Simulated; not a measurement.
# The cost of calculations on Li7BiO6

The system is a periodic cell of composition Li7BiO6. A relaxation of cell and atoms at the r²SCAN level (14 atoms, 4×4×4 k mesh) finished in 3.2 min, on 2 threads of an Arm Neoverse V1. Every run below took under five minutes.

Starting cell: 14 atoms, space group P1, edges of 5.435, 5.484 and 5.951 Å, angles of 63.5°, 64.4° and 60.9°, 9.53 Å³ per atom. Relaxations of cell and atoms, computed with an electronic-structure code. Settings: a 4×4×4 k mesh; no spin polarisation.

| Method | Basis | Relaxed volume (Å³/atom) | Gap (eV) | Wall time | Hardware | Notes |
| --- | --- | --- | --- | --- | --- | --- |
| PBE | PAW, 420 eV | 9.97 | 1.98 | 3.6 min | 1 thread, Arm Neoverse V1 |  |
| r²SCAN | PAW, 500 eV | 9.56 | 2.76 | 3.2 min | 2 threads, Arm Neoverse V1 | also fields on a grid |

No ratio is drawn from the two times, since the runs differ in hardware and settings.

The r²SCAN run was launched with `dft run input.yaml --threads 2 --pin off --max-ram 5120MiB --backend cpu --events-out ev --progress --plain --runs-dir out`.

Times are wall-clock times, each measured once on a shared host, where other jobs can slow it. The times of the program are those of a development build of December 2026. Gaps are read on the k mesh, which can miss the band edges. The results hold for the settings shown, and need not be converged.
